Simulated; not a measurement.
# B32GeN31: results and run times by method

The system is a supercell of composition B32GeN31. A run at the HSE06 level (64 atoms, 1×1×1 shifted k mesh) took 28 s, on one NVIDIA GB300 GPU and 8 threads of an Arm Neoverse V2.

Cell: 64 atoms, edges of 7.212 Å, angles of 90°, 5.86 Å³ per atom. Single points with forces, populations and analysis of states, computed with an electronic-structure code. Settings: a 1×1×1 shifted k mesh; spin-polarised; symmetry off.

| Method | Basis | Gap (eV) | Largest force (eV/Å) | Net moment (μB) | Wall time | Hardware |
| --- | --- | --- | --- | --- | --- | --- |
| LDA | PAW, 420 eV | 0.33 | 0.106 | 1.00 | 6.2 s | 1 × NVIDIA H100 + 2 threads, AMD EPYC 7R13 (Zen 3) |
| PBE | PAW, 420 eV | 0.44 | 0.058 | 1.00 | 4.8 s | 1 × NVIDIA H100 + 2 threads, AMD EPYC 7R13 (Zen 3) |
| r²SCAN | PAW, 500 eV | 0.71 | 0.460 | 1.00 | 6.7 s | 1 × NVIDIA H100 + 2 threads, AMD EPYC 7R13 (Zen 3) |
| HSE06 | PAW, 420 eV | 1.44 | 0.157 | 1.00 | 28 s | 1 × NVIDIA GB300 + 8 threads, Arm Neoverse V2 |
| PBE0 | PAW, 420 eV | 2.20 | 0.163 | 1.00 | 26 s | 1 × NVIDIA H100 + 2 threads, AMD EPYC 7R13 (Zen 3) |

No ratio to PBE is drawn for r²SCAN, HSE06 or PBE0, because of different hardware or settings or searches for a lower state. The gap is 1.00 eV wider with HSE06 than with PBE.

The HSE06 run was launched with `dft run in.yaml --threads 8 --pin off --max-ram 118750MiB --runs-dir r --events-out ev --progress --plain --backend cuda --devices 0,`.

Times are wall-clock times, each measured once on a host shared with other jobs, which makes it rough. Other jobs may have used the GPU too. The program was a development build of December 2026, and later builds may differ in speed. With spin, its times can include a search for a lower state. Gaps lie between the cell's highest filled and lowest empty level on the k mesh. The 1×1×1 mesh is coarse, and a denser one would cost more. The results hold for the settings shown, and need not be converged.
